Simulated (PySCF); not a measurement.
# How long does PBE0 take for C3H11AlFOSi?

C3H11AlFOSi (SMILES C[Si](C)(C)[O][AlH2-][F]) has 18 atoms, and is taken here with a charge of −1 and with spin multiplicity 1. An NMR calculation at the PBE0/pcSseg-1 level (188 basis functions) finished in 24 s in PySCF, on 1 thread of an Intel Xeon Platinum 8375C (Ice Lake).

Neighbour distances include: Si–O 1.63 Å, Al–F 1.75 Å, Al–O 1.79 Å, Si–C 1.89 Å. NMR calculation, computed with PySCF 2.14.0 (with in-house routines). Settings: pcSseg-1 (188 functions); density fitting. PBE0 took 24 s on 1 thread of an Intel Xeon Platinum 8375C (Ice Lake). Result: mean C shielding 181.0 ppm, mean H shielding 30.69 ppm, HOMO–LUMO gap 6.84 eV.

The geometry is the same as above. Single point, computed with PySCF 2.14.0 (with in-house routines). Settings: ma-def2-SVP (189 functions); density fitting. ωB97X-D3(BJ) took 13 s on 1 thread of an Intel Xeon Platinum 8375C (Ice Lake). Result: energy −827.98111 hartree, HOMO–LUMO gap 8.76 eV.

Each time is the wall time of a single run on a host shared with other jobs, which makes it rough. Results belong to these settings; their convergence is not shown here.
